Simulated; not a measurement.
# RhZn3: results and run times by method

The system is a crystal of composition RhZn3. A relaxation of cell and atoms at the r²SCAN level (4 atoms, 6×6×6 k mesh) needed 11 s, on 1 thread of a virtual AMD Turin (Zen 5).

Starting cell: 4 atoms, space group Fm-3m, edges of 4.341 Å, angles of 60°, 14.46 Å³ per atom. Relaxations of cell and atoms, computed with an electronic-structure code. Settings: no spin polarisation.
- PBE (plane waves to 420 eV with PAW; 14×14×14 mesh): 31 s on 1 thread of an Intel Xeon Platinum 8488C (Sapphire Rapids); relaxed volume 14.03 Å³/atom, no gap
- r²SCAN (plane waves to 500 eV with PAW; 6×6×6 mesh): 11 s on 1 thread of a virtual AMD Turin (Zen 5); relaxed volume 13.49 Å³/atom, no gap

No cost ratio is given, since the runs differ in hardware and settings.

The r²SCAN run was launched with `dft run input.yaml --threads 1 --pin off --max-ram 3072MiB --backend cpu --events-out ev --progress --plain --runs-dir out`.

Each time is the wall time of a single run on a shared host, where other jobs can slow it. The times of the program are those of a development build of December 2026. The results hold for the settings shown, and need not be converged.
